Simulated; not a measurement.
# SnSiNH3 at 2 levels of theory: results, times and hardware

SnSiNH3 (SMILES [SiH3][N]=[Sn]) has 6 atoms, and is taken here as neutral and with spin multiplicity 3, which need not be its ground state. A run at the PBE0/def2-TZVPD level (163 basis functions) needed 75 s, on 2 threads of an Arm Neoverse V1. Every run below took under five minutes.

Neighbour distances: Sn–N 1.87 Å, Si–N 1.71 Å, Si–H 1.50 Å. Single point, computed with an electronic-structure code. Settings: def2-TZVPD (163 functions); unrestricted; core potential. PBE0 took 75 s on 2 threads of an Arm Neoverse V1. Result: energy −560.10665 hartree.

Another geometry was used too. Neighbour distances: Sn–N 1.84 Å, Si–N 1.73 Å, Si–H 1.47 Å. Single point, run with an electronic-structure code. Settings: def2-SVP (73 functions); unrestricted; no search from other starts; core potential. r²SCAN-D4 took 19 s on 2 threads of an Arm Neoverse V1. Result: energy −560.12543 hartree.

The PBE0/def2-TZVPD run was launched with `dft run input.yaml --threads 2 --pin off --max-ram 4350MiB --events-out events.jsonl --progress --plain --runs-dir runs`.

Each time is the wall time of a single run on a shared host, where other jobs can slow it. The program was a development build of December 2026, and later builds may differ in speed. Unless noted, its times include a search for a lower state from other starts. Results belong to these settings; their convergence is not shown here.
